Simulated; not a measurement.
# How long does HSE06 take for YGaN2?

The system is a crystal of composition YGaN2. A run at the HSE06 level (4 atoms, 4×4×4 k mesh) needed 7.5 s, on 4 threads of an Intel Xeon 6975P-C (Granite Rapids).

Cell: 4 atoms, space group P4/mmm, edges of 3.301, 3.301 and 4.623 Å, angles of 90°, 12.59 Å³ per atom. Single points with forces and stress, run with an electronic-structure code. Settings: no spin polarisation. Each run used 4 threads of an Intel Xeon 6975P-C (Granite Rapids).

| Method | Basis | k mesh | Gap (eV) | Pressure (GPa) | Wall time |
| --- | --- | --- | --- | --- | --- |
| r²SCAN | PAW, 500 eV | 6×6×4 | none | 0.0 | 0.99 s |
| HSE06 | PAW, 420 eV | 4×4×4 | none | −1.4 | 7.5 s |

No ratio is drawn from the two times, since the runs differ in settings.

The HSE06 run was launched with `dft run input.yaml --threads 4 --pin off --max-ram 3686MiB --backend cpu --events-out ev --progress --plain --runs-dir out`.

Each time is the wall time of a single run on a host shared with other jobs, which makes it rough. The times of the program are those of a development build of December 2026. The 4×4×4 mesh is coarse, and a denser one would cost more. The results hold for the settings shown, and need not be converged.
